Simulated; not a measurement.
# What revPBE and B3LYP cost for BH4O2

BH4O2 has 7 atoms, and is taken here as neutral and with spin multiplicity 2. A geometry optimisation at the B3LYP/def2-SVP level (62 basis functions) needed 21 s, on 1 thread of an Arm Neoverse V2.

Neighbour distances at the start: B–O 1.35 to 1.36 Å, O–H 0.96 to 0.97 Å, B–H 1.20 Å. No bond of normal length joins BH3O2 and H, which come within 1.86 Å. Geometry optimisation, run with an electronic-structure code. Settings: def2-SVP (62 functions); unrestricted. B3LYP took 21 s on 1 thread of an Arm Neoverse V2. Result: energy −177.57641 hartree, dipole 1.62 D.

Neighbour distances at the start: B–O 1.37 to 1.39 Å, O–H 0.97 to 0.98 Å, B–H 1.20 Å. No bond of normal length joins BH3O2 and H, which come within 1.87 Å. Geometry optimisation, computed with an electronic-structure code. Settings: 6-31G* (53 functions); unrestricted. revPBE took 18 s on 1 thread of an Arm Neoverse V2. Result: energy −177.63039 hartree, dipole 1.60 D.

The B3LYP/def2-SVP run was launched with `dft run input.yaml --threads 1 --pin off --max-ram 2048MiB --backend cpu --events-out ev --progress --plain --runs-dir out`.

Times are wall-clock times, each measured once on a host shared with other jobs, which makes it rough. The program was a development build of December 2026, and later builds may differ in speed. Unless noted, its times include a search for a lower state from other starts. The results hold for the settings shown, and need not be converged.
